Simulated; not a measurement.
C3B: results and run times by method

C3B (SMILES [b+]1[c+]2[c-]1[C]2) has 4 atoms, and is taken here with a charge of +1 and with spin multiplicity 1. A run at the CCSD(T)/def2-TZVPP level (124 basis functions) took 85 s, on 1 thread of an AMD EPYC (Zen 3).

Neighbour distances: C–C 1.41 to 1.78 Å, B–C 1.52 Å. Single points, computed with an electronic-structure code. Each run used 1 thread of an AMD EPYC (Zen 3).

Method   Basis                       Energy (hartree)  Correlation energy (hartree)  HOMO–LUMO gap (eV)  Wall time  Notes
PBE0     def2-TZVPD (148 functions)  −138.33215        –                             2.57                11 s       also forces
CCSD(T)  def2-TZVPP (124 functions)  −138.23517        −0.61445                      –                   85 s       4 frozen orbitals

No cost ratio is given, since the runs differ in settings. The T1 diagnostic reaches 0.100, so coupled cluster is less dependable here than usual. A busy host probably lengthened the runs of PBE0/def2-TZVPD and CCSD(T)/def2-TZVPP.

Another geometry was used too. Neighbour distances: C–C 1.38 to 1.67 Å, B–C 1.48 Å. Single point, run with an electronic-structure code. Settings: def2-SVP (56 functions); no search from other starts. r²SCAN-D4 took 2.7 s on 1 thread of an AMD EPYC (Zen 3). Result: energy −138.26845 hartree.

The CCSD(T)/def2-TZVPP run was launched with:
    dft run input.yaml --threads 1 --pin off --max-ram 2610MiB --events-out events.jsonl --progress --plain --runs-dir runs

Times are wall-clock times, each measured once on a host shared with other jobs, which makes it rough. The program was a development build of December 2026, and later builds may differ in speed. Unless noted, its times include a search for a lower state from other starts. The results hold for the settings shown, and need not be converged.
